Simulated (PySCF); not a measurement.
# What TPSS and HSE06 cost for C6H5

C6H5 (SMILES [CH]=C1C=CC=C1) has 11 atoms, and is taken here as neutral and with spin multiplicity 2. A run at the HSE06/def2-TZVP level (216 basis functions) needed 20 s in PySCF, on 1 thread of an AMD EPYC 9R45 (Zen 5).

Neighbour distances: C–C 1.33 to 1.48 Å, C–H 1.09 Å. Single points, computed with PySCF 2.14.0 (with in-house routines). Settings: def2-TZVP (216 functions); unrestricted; density fitting. Each run used 1 thread of an AMD EPYC 9R45 (Zen 5).

| Method | Energy (hartree) | Dipole (D) | Wall time |
| --- | --- | --- | --- |
| TPSS-D3(BJ) | −231.64738 | 0.63 | 31 s |
| BHandHLYP | −231.44181 | 0.63 | 10 s |
| HSE06 | −231.32417 | 0.63 | 20 s |
| PBE0-D3(BJ) | −231.31184 | 0.63 | 11 s |

No ratio to TPSS-D3(BJ) is drawn for BHandHLYP, HSE06 or PBE0-D3(BJ), since the runs differ in settings.

Times are wall-clock times, each measured once on a shared host, where other jobs can slow it. The results hold for the settings shown, and need not be converged.
